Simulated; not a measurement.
Timings for MgSi2H6O2: LDA, CCSD(T) and more

MgSi2H6O2 (SMILES [SiH3][O][Mg][O][SiH3]) has 11 atoms, and is taken here as neutral and with spin multiplicity 1. A run at the CCSD(T)/def2-TZVPP level (262 basis functions) finished in 3.0 min, on 4 threads of an Arm Neoverse V2. Every run below took under five minutes.

Neighbour distances: Si–O 1.61 Å, Mg–O 1.78 Å, Si–H 1.49 Å. Single points, computed with an electronic-structure code. Each run used 4 threads of an Arm Neoverse V2.

Method      Basis                       Energy (hartree)  Correlation energy (hartree)  HOMO–LUMO gap (eV)  Wall time  Notes
LDA         def2-TZVPP (262 functions)  −928.98249        –                             4.30                1.0 s
revPBE-D4   def2-TZVPP (262 functions)  −933.17090        –                             4.47                1.7 s
B97M-V      def2-TZVPP (262 functions)  −933.14264        –                             4.85                7.5 s
r²SCAN-D4   def2-TZVPP (262 functions)  −933.22970        –                             5.24                3.6 s      also forces
HSE06-D4    def2-TZVPP (262 functions)  −932.83813        –                             5.81                2.8 s
PBE0-D4     def2-TZVPP (262 functions)  −932.86471        –                             6.57                2.5 s
r²SCANh-D4  def2-TZVPP (262 functions)  −933.21547        –                             6.00                4.2 s
PBE-QIDH    def2-TZVPP (262 functions)  −932.64540        –                             –                   4.3 s      13 frozen orbitals
MP2         def2-QZVPP (497 functions)  −932.04155        −1.02419                      –                   15 s       13 frozen orbitals
RPA@PBE     def2-TZVPP (262 functions)  −932.43158        −1.51813                      –                   4.5 s      13 frozen orbitals
CCSD(T)     def2-TZVPP (262 functions)  −931.97678        −0.99671                      –                   3.0 min    13 frozen orbitals

With matching settings and hardware, PBE-QIDH/def2-TZVPP took about 4.3 times as long as LDA/def2-TZVPP, RPA@PBE/def2-TZVPP about 4.5 times and CCSD(T)/def2-TZVPP about 180 times. No ratio to LDA/def2-TZVPP is drawn for r²SCAN-D4/def2-TZVPP or MP2/def2-QZVPP, since the runs differ in settings.

The CCSD(T)/def2-TZVPP run was launched with:
    dft run in.yaml --threads 4 --pin off --events-out ev --progress --plain --max-ram 10444MiB

Each time is the wall time of a single run on a shared host, where other jobs can slow it. The times of the program are those of a development build of December 2026. Unless noted, its times include a search for a lower state from other starts. The results hold for the settings shown, and need not be converged.
